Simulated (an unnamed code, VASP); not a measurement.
# What PBE cost for CaH4

The system is a crystal of composition CaH4.

Cell: 5 atoms, space group I4/mmm, edges of 4.020 Å, angles of 123.2°, 123.2° and 84.5°, 8.69 Å³ per atom. Single points, run with the unnamed code. Settings: a 10×10×10 k mesh; no spin polarisation. Hardware for each run: 1 thread of an Intel Xeon Platinum 8375C (Ice Lake).
- PBE (plane waves to 420 eV with PAW; started from an earlier run; also analysis of states): 3.3 s; gap 1.31 eV
- PBEsol (plane waves to 420 eV with PAW; also forces, stress, bands on a path, DOS, Bader charges, populations and fields on a grid): 40 s; gap 1.06 eV, pressure −1.8 GPa, largest force 0.491 eV/Å
- r²SCAN (plane waves to 500 eV with PAW; started from an earlier run; also analysis of states): 7.2 s; gap 1.81 eV

No ratio to PBE is drawn for r²SCAN, since the runs differ in settings.

Another cell: 5 atoms, space group I4/mmm, edges of 3.634 Å, angles of 125°, 125° and 81.6°, 6.20 Å³ per atom. Single point with forces and stress, run with VASP 6.6.1. Settings: plane waves to 400 eV with PAW (Ca_sv, H); a 6×6×6 k mesh; no spin polarisation. HSE06 result: gap 1.87 eV, pressure 24.5 GPa, largest force 0.026 eV/Å.

HSE06 includes a first step with PBE.

Each step of the HSE06 run was launched with `mpirun -np 1 vasp_std > vasp.out`.

Each time is the wall time of a single run on a shared host, where other jobs can slow it. The unnamed code was a development build of December 2026, and later builds may differ in speed. Gaps are read on the k mesh, which can miss the band edges. Results belong to these settings; their convergence is not shown here.
